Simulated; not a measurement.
# Timings for GePH3F: HF and r²SCAN

GePH3F has 6 atoms, and is taken here with a charge of +1 and with spin multiplicity 1. A run at the r²SCAN-D4/def2-SVP level (79 basis functions) took 1.4 s, on 2 threads of an Arm Neoverse V2.

Neighbour distances: Ge–F 1.74 Å, P–H 1.44 to 1.45 Å. No bond of normal length joins GeF and PH3, which come within 2.38 Å. Single points, computed with an electronic-structure code. Each run used 2 threads of an Arm Neoverse V2.
- r²SCAN-D4 (def2-SVP, 79 functions; no search from other starts): 1.4 s; energy −2519.19635 hartree, HOMO–LUMO gap 3.50 eV
- HF (STO-3G, 35 functions): 0.14 s; energy −2488.20746 hartree

No ratio is drawn from the two times, since the runs differ in settings.

The r²SCAN-D4/def2-SVP run was launched with `dft run input.yaml --threads 2 --pin off --max-ram 4350MiB --events-out events.jsonl --progress --plain --runs-dir runs`.

Times are wall-clock times, each measured once on a host shared with other jobs, which makes it rough. The times of the program are those of a development build of December 2026. Unless noted, its times include a search for a lower state from other starts. Results belong to these settings; their convergence is not shown here.
